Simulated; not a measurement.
# Ga11Al5Sb16: results and run times by method

The system is a periodic cell of composition Ga11Al5Sb16. A run at the HSE06 level (64 atoms, 1×1×1 k mesh) needed 50 s, on one NVIDIA GB300 GPU and 32 threads of an Arm Neoverse V2.

Cell: 64 atoms, space group P1, edges of 12.251 Å, angles of 90°, 28.73 Å³ per atom. Single points with forces, populations and analysis of states, run with an electronic-structure code. Settings: a 1×1×1 k mesh; no spin polarisation. Hardware for each run: one NVIDIA GB300 GPU and 32 threads of an Arm Neoverse V2.

| Method | Basis | Gap (eV) | Largest force (eV/Å) | Wall time |
| --- | --- | --- | --- | --- |
| PBE | PAW, 420 eV | 0.39 | 0.088 | 4.3 s |
| r²SCAN | PAW, 500 eV | 0.78 | 0.036 | 6.8 s |
| HSE06 | PAW, 420 eV | 1.17 | 0.064 | 50 s |

No ratio to PBE is drawn for r²SCAN or HSE06, because of different settings or a GPU on a shared host. From PBE to HSE06 the gap goes from 0.39 to 1.17 eV.

Each time is the wall time of a single run on a host shared with other jobs, which makes it rough. Other jobs may have used the GPU too. The program was a development build of December 2026, and later builds may differ in speed. Gaps are read on the k mesh, which can miss the band edges. Results belong to these settings; their convergence is not shown here.
